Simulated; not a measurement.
# Timings for Li7Sn: PBE, PBE0 and more

Li7Sn has 8 atoms, and is taken here with a charge of +1 and with spin multiplicity 3, which need not be its ground state. A run at the PBE0-D4/def2-TZVP level (148 basis functions) needed 3.3 s, on 4 threads of an Intel Xeon Platinum 8488C (Sapphire Rapids).

Neighbour distances: Li–Sn 2.66 to 2.72 Å, Li–Li 2.83 to 3.19 Å. Single points, run with an electronic-structure code. Settings: def2-TZVP (148 functions); unrestricted; no search from other starts; core potential. Hardware for each run: 4 threads of an Intel Xeon Platinum 8488C (Sapphire Rapids).

| Method | Energy (hartree) | Wall time | Notes |
| --- | --- | --- | --- |
| PBE-D4 | −266.67595 | 1.8 s | started from an earlier run |
| r²SCAN-D4 | −266.88361 | 3.3 s | started from an earlier run |
| PBE0-D4 | −266.71137 | 3.3 s |  |

No ratio to PBE-D4 is drawn for r²SCAN-D4 or PBE0-D4, because of different settings or a start from an earlier run.

The PBE0-D4 run was launched with `dft run in.yaml --threads 4 --pin off --events-out ev --progress --plain --max-ram 3916MiB`.

Times are wall-clock times, each measured once on a host shared with other jobs, which makes it rough. The times of the program are those of a development build of December 2026. Results belong to these settings; their convergence is not shown here.
